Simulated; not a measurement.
# Nb2O5 at 9 levels of theory: results, times and hardware

Nb2O5 has 7 atoms, and is taken here with a charge of −1 and with spin multiplicity 2. A run at the RPA@PBE/def2-TZVPD level (280 basis functions) needed 24 s, on 4 threads of an Arm Neoverse V2, building on an earlier run.

Neighbour distances: Nb–Nb 2.66 Å, Nb–O 1.73 to 2.26 Å, O–O 1.44 to 1.45 Å. Single points, run with an electronic-structure code. Settings: unrestricted; no search from other starts. Hardware for each run: 4 threads of an Arm Neoverse V2.

| Method | Basis | Energy (hartree) | Correlation energy (hartree) | Wall time | Notes |
| --- | --- | --- | --- | --- | --- |
| PBE-D4 | def2-TZVPD (280 functions) | −489.99570 | – | 9.0 s | core potential; started from an earlier run; also forces |
| r²SCAN-D4 | def2-TZVPD (280 functions) | −490.17645 | – | 42 s | core potential; started from an earlier run |
| HF | STO-3G (79 functions) | −7801.22215 | – | 4.8 s |  |
| B3LYP-D4 | def2-TZVPD (280 functions) | −490.31781 | – | 36 s | core potential; started from an earlier run |
| CAM-B3LYP-D4 | def2-TZVPD (280 functions) | −490.05456 | – | 65 s | core potential; started from an earlier run |
| PBE0-D4 | def2-TZVPD (280 functions) | −489.84900 | – | 28 s | core potential; started from an earlier run |
| B2PLYP | def2-TZVPD (280 functions) | −489.84058 | – | 37 s | 5 frozen orbitals; core potential; started from an earlier run |
| MP2 | def2-TZVPD (280 functions) | −489.10491 | −1.94505 | 21 s | 5 frozen orbitals; core potential; started from an earlier run |
| RPA@PBE | def2-TZVPD (280 functions) | −489.89241 | −2.95253 | 24 s | 5 frozen orbitals; core potential; started from an earlier run |

No ratio to PBE-D4/def2-TZVPD is drawn for the higher levels, since the runs differ in settings. The highest filled level lies above zero in at least one run, where the extra charge is then held only by the finite basis. ⟨S²⟩ of the unrestricted determinant reaches 2.20, against 0.75 for a pure spin state.

The RPA@PBE/def2-TZVPD run was launched with `dft run in.yaml --threads 4 --pin off --events-out ev --progress --plain --max-ram 4787MiB`.

Each time is the wall time of a single run on a shared host, where other jobs can slow it. The times of the program are those of a development build of December 2026. Results belong to these settings; their convergence is not shown here.
